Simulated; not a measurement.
What PBE and RPA@PBE cost for NaMg

NaMg has 2 atoms, and is taken here with a charge of −1 and with spin multiplicity 5, which need not be its ground state. A run at the RPA@PBE/aug-cc-pVTZ level (100 basis functions) needed 48 s, on 1 thread of an Arm Neoverse V2.

Neighbour distances: Na–Mg 3.24 Å. Single points, run with an electronic-structure code. Each one ran with 1 thread of an Arm Neoverse V2.

Method         Basis                        Energy (hartree)  Correlation energy (hartree)  Wall time  Notes
PBE            aug-cc-pVTZ (100 functions)  −362.05329        –                             30 s       unrestricted
B97M-V         aug-cc-pVTZ (100 functions)  −362.20642        –                             2.4 min    unrestricted
r²SCAN         aug-cc-pVTZ (100 functions)  −362.24159        –                             74 s       unrestricted; also forces
HF             aug-cc-pVTZ (100 functions)  −361.42040        –                             8.5 s      unrestricted
B3LYP          aug-cc-pVTZ (100 functions)  −362.31589        –                             43 s       unrestricted
PBE0           aug-cc-pVTZ (100 functions)  −362.08688        –                             34 s       unrestricted; also forces
ωB97M-V        aug-cc-pVTZ (100 functions)  −362.24136        –                             88 s       unrestricted; also forces
B2PLYP         aug-cc-pVTZ (100 functions)  −362.04426        –                             2.3 min    10 frozen orbitals; unrestricted
RPA@PBE        aug-cc-pVTZ (100 functions)  −361.49748        −0.09233                      48 s       10 frozen orbitals; unrestricted
MRCISD+Q(6,6)  STO-3G (18 functions)        −356.01878        –                             1.3 s      restricted open-shell

No ratio to PBE/aug-cc-pVTZ is drawn for the higher levels, because of different settings or searches for a lower state. The highest filled level lies above zero in at least one run, where the extra charge is then held only by the finite basis.

The RPA@PBE/aug-cc-pVTZ run was launched with:
    dft run in.yaml --threads 1 --pin off --events-out ev --progress --plain --max-ram 2393MiB

Times are wall-clock times, each measured once on a shared host, where other jobs can slow it. The times of the program are those of a development build of December 2026. Unless noted, its times include a search for a lower state from other starts. The results hold for the settings shown, and need not be converged.
